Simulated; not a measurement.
# Timings for Zr4CdP6O24: PBE and r²SCAN

The system is a periodic cell of composition Zr4CdP6O24. A run at the r²SCAN level (35 atoms, 3×3×3 k mesh) finished in 2.1 min, on 1 thread of an Arm Neoverse V2. Every run below took under five minutes.

Cell: 35 atoms, space group R-3, edges of 9.004 Å, angles of 59.2°, 14.47 Å³ per atom. Single points with forces, stress, populations and field gradients, run with an electronic-structure code. Settings: a 3×3×3 k mesh; no spin polarisation. Hardware for each run: 1 thread of an Arm Neoverse V2.

| Method | Basis | Gap (eV) | Pressure (GPa) | Largest force (eV/Å) | Wall time |
| --- | --- | --- | --- | --- | --- |
| PBE | PAW, 420 eV | 4.03 | 5.2 | 0.790 | 62 s |
| r²SCAN | PAW, 500 eV | 4.64 | 0.9 | 0.222 | 2.1 min |

No ratio is drawn from the two times, since the runs differ in settings.

The r²SCAN run was launched with `dft run input.yaml --threads 1 --pin off --max-ram 2560MiB --backend cpu --events-out ev --progress --plain --runs-dir out`.

Each time is the wall time of a single run on a host shared with other jobs, which makes it rough. The times of the program are those of a development build of December 2026. Gaps are read on the k mesh, which can miss the band edges. Results belong to these settings; their convergence is not shown here.
